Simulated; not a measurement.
How long does CCSD(T) take for C5H5BBrP?

C5H5BBrP (SMILES Bc1cc(Br)ccp1) has 13 atoms, and is taken here as neutral and with spin multiplicity 1. A run at the CCSD(T)/def2-SVP level (159 basis functions) needed 32 s, on 2 threads of an Intel Xeon 6975P-C (Granite Rapids). Every run below took under a minute.

Neighbour distances include: C–Br 1.90 Å, C–P 1.75 to 1.77 Å, C–C 1.40 to 1.42 Å, B–C 1.55 Å. Single points, run with an electronic-structure code. Hardware for each run: 2 threads of an Intel Xeon 6975P-C (Granite Rapids).

Method   Basis                       Energy (hartree)  Correlation energy (hartree)  Wall time  Notes
MP2      def2-TZVPP (346 functions)  −3131.44537       −1.30630                      24 s       20 frozen orbitals
CCSD(T)  def2-SVP (159 functions)    −3130.63834       −1.16810                      32 s       20 frozen orbitals

No ratio is drawn from the two times, since the runs differ in settings.

Another geometry was used too. Neighbour distances include: C–Br 1.92 Å, C–P 1.74 to 1.76 Å, C–C 1.38 to 1.40 Å, B–C 1.55 Å. Single point, run with an electronic-structure code. Settings: def2-SVP (159 functions); no search from other starts. r²SCAN-D4 took 2.5 s on 2 threads of an Intel Xeon 6975P-C (Granite Rapids). Result: energy −3133.12660 hartree, HOMO–LUMO gap 3.16 eV.

The CCSD(T)/def2-SVP run was launched with:
    dft run input.yaml --threads 2 --pin off --max-ram 5220MiB --events-out events.jsonl --progress --plain --runs-dir runs

Times are wall-clock times, each measured once on a shared host, where other jobs can slow it. The times of the program are those of a development build of December 2026. Unless noted, its times include a search for a lower state from other starts. Results belong to these settings; their convergence is not shown here.
